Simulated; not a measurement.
How long does HSE06 take for Zn13S11?

The system is a supercell of composition Zn13S11. A run at the HSE06 level (24 atoms, 1×1×1 shifted k mesh) finished in 19 s, on one NVIDIA H100 GPU and 4 threads of an AMD EPYC 7R13 (Zen 3). Every run below took under a minute.

Cell: 24 atoms, edges of 7.575, 7.575 and 11.362 Å, angles of 60°, 19.21 Å³ per atom. Single points with forces, populations and analysis of states, run with an electronic-structure code. Settings: a 1×1×1 shifted k mesh; no spin polarisation; symmetry off.

Method  Basis        Gap (eV)  Largest force (eV/Å)  Wall time  Hardware
r²SCAN  PAW, 500 eV  1.64      0.133                 18 s       4 threads, AMD EPYC 7R13 (Zen 3)
HSE06   PAW, 420 eV  –         0.196                 19 s       1 × NVIDIA H100 + 4 threads, AMD EPYC 7R13 (Zen 3)

No ratio is drawn from the two times, since the runs differ in hardware and settings. At one k point in this cell, the results of HSE06 may be off.

The HSE06 run was launched with:
    dft run in.yaml --threads 4 --pin off --max-ram 61750MiB --runs-dir r --events-out ev --progress --plain --backend cuda --devices 0, --max-vram 37GiB

Each time is the wall time of a single run on a host shared with other jobs, which makes it rough. Other jobs may have used the GPU too. The times of the program are those of a development build of December 2026. Gaps lie between the cell's highest filled and lowest empty level on the k mesh. The 1×1×1 mesh is coarse, and a denser one would cost more. The results hold for the settings shown, and need not be converged.
